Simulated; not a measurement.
Timings for ZnCNH3O3: PBE and r²SCAN

The system is a periodic cell of composition ZnCNH3O3. A run at the r²SCAN level (36 atoms, 3×3×4 k mesh) needed 2.9 min, on 1 thread of an Arm Neoverse V2. Every run below took under five minutes.

Cell: 36 atoms, space group Pna2_1, edges of 9.354, 7.494 and 5.324 Å, angles of 90°, 10.37 Å³ per atom. Single points with forces, stress, populations and field gradients, run with an electronic-structure code. Settings: a 3×3×4 k mesh; no spin polarisation. Each run used 1 thread of an Arm Neoverse V2.

Method  Basis        Gap (eV)  Pressure (GPa)  Largest force (eV/Å)  Wall time  Notes
PBE     PAW, 420 eV  4.00      4.2             0.384                 1.7 min    also fields on a grid
r²SCAN  PAW, 500 eV  4.45      0.3             0.107                 2.9 min

No cost ratio is given, since the runs differ in settings.

The r²SCAN run was launched with:
    dft run input.yaml --threads 1 --pin off --max-ram 2560MiB --backend cpu --events-out ev --progress --plain --runs-dir out

Each time is the wall time of a single run on a shared host, where other jobs can slow it. The program was a development build of December 2026, and later builds may differ in speed. Gaps are read on the k mesh, which can miss the band edges. Results belong to these settings; their convergence is not shown here.
